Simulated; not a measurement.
# What r²SCAN and CCSD(T) cost for BGeSiNH8

BGeSiNH8 (SMILES [BH2][GeH]([NH2])[SiH3]) has 12 atoms, and is taken here as neutral and with spin multiplicity 1. A run at the CCSD(T)/def2-SVP level (118 basis functions) finished in 11 s, on 2 threads of an Intel Xeon 6975P-C (Granite Rapids). Every run below took under a minute.

Neighbour distances include: Ge–Si 2.44 Å, Ge–N 1.87 Å, B–Ge 2.03 Å, Ge–H 1.55 Å. Single points, run with an electronic-structure code. Each one ran with 2 threads of an Intel Xeon 6975P-C (Granite Rapids).
- MP2 (def2-TZVPP, 264 functions; 16 frozen orbitals): 8.1 s; energy −2448.81518 hartree, correlation energy −0.70853 hartree
- CCSD(T) (def2-SVP, 118 functions; 16 frozen orbitals): 11 s; energy −2448.30568 hartree, correlation energy −0.66487 hartree

No ratio is drawn from the two times, since the runs differ in settings.

Another geometry was used too. Neighbour distances include: Ge–Si 2.37 Å, Ge–N 1.85 Å, B–Ge 2.00 Å, Ge–H 1.52 Å. Single point, run with an electronic-structure code. Settings: def2-SVP (118 functions); no search from other starts. r²SCAN-D4 took 1.5 s on 2 threads of an Intel Xeon 6975P-C (Granite Rapids). Result: energy −2450.36788 hartree, HOMO–LUMO gap 2.47 eV.

The CCSD(T)/def2-SVP run was launched with `dft run input.yaml --threads 2 --pin off --max-ram 5220MiB --events-out events.jsonl --progress --plain --runs-dir runs`.

Times are wall-clock times, each measured once on a shared host, where other jobs can slow it. The program was a development build of December 2026, and later builds may differ in speed. Unless noted, its times include a search for a lower state from other starts. Results belong to these settings; their convergence is not shown here.
